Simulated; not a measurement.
# How long does PBE0 take for C8H6BF3Se?

C8H6BF3Se (SMILES FC(F)(F)CC#CB1C=CC=C[Se]1) has 19 atoms, and is taken here as neutral and with spin multiplicity 1. A run at the PBE0-D4/def2-TZVP level (456 basis functions) needed 9.6 s, on 8 threads of an Arm Neoverse V1. Every run below took under ten seconds.

Neighbour distances include: C–Se 1.86 Å, B–Se 1.92 Å, C–F 1.34 to 1.35 Å, C–C 1.21 to 1.52 Å. Single points, run with an electronic-structure code. Hardware for each run: 8 threads of an Arm Neoverse V1.

| Method | Basis | Energy (hartree) | Wall time | Notes |
| --- | --- | --- | --- | --- |
| r²SCAN-D4 | def2-SVP (230 functions) | −3033.29465 | 2.9 s | no search from other starts |
| HF | STO-3G (84 functions) | −2994.75429 | 0.50 s |  |

No ratio is drawn from the two times, since the runs differ in settings.

Another geometry was used too. Neighbour distances include: C–Se 1.86 Å, B–Se 1.95 Å, C–F 1.34 Å, C–C 1.22 to 1.52 Å. Single point, run with an electronic-structure code. Settings: def2-TZVP (456 functions). PBE0-D4 took 9.6 s on 8 threads of an Arm Neoverse V1. Result: energy −3033.68184 hartree.

The PBE0-D4/def2-TZVP run was launched with `dft run input.yaml --threads 8 --pin off --max-ram 13920MiB --events-out events.jsonl --progress --plain --runs-dir runs`.

Each time is the wall time of a single run on a host shared with other jobs, which makes it rough. The program was a development build of December 2026, and later builds may differ in speed. Unless noted, its times include a search for a lower state from other starts. The results hold for the settings shown, and need not be converged.
